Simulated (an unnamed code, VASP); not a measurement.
# ZrS3 at 2 levels of theory: results, times and hardware

The system is a crystal of composition ZrS3. A relaxation of cell and atoms at the r²SCAN level (8 atoms, 3×3×4 k mesh) needed 71 s in the unnamed code, on 1 thread of an Arm Neoverse V1.

Starting cell: 8 atoms, space group P6_3/mmc, edges of 6.301, 6.301 and 5.057 Å, angles of 90°, 90° and 120°, 21.74 Å³ per atom. Relaxation of cell and atoms, run with the unnamed code. Settings: plane waves to 500 eV with PAW; a 3×3×4 k mesh; no spin polarisation. r²SCAN took 71 s on 1 thread of an Arm Neoverse V1. Result: relaxed volume 17.09 Å³/atom, no gap.

Another cell: 8 atoms, space group P6_3/mmc, edges of 5.719, 5.719 and 4.832 Å, angles of 90°, 90° and 120°, 17.11 Å³ per atom. Single point with forces and stress, run with VASP 6.6.1. Settings: plane waves to 520 eV with PAW (S, Zr_sv); a 3×3×4 k mesh; no spin polarisation; PBE with 1 MPI rank on an AMD EPYC 7R43 (Zen 3). Result: no gap, pressure −0.1 GPa, largest force 0.007 eV/Å.

The r²SCAN run was launched with `dft run input.yaml --threads 1 --pin off --max-ram 3072MiB --backend cpu --events-out ev --progress --plain --runs-dir out`.

Each time is the wall time of a single run on a shared host, where other jobs can slow it. The times of the unnamed code are those of a development build of December 2026. Results belong to these settings; their convergence is not shown here.
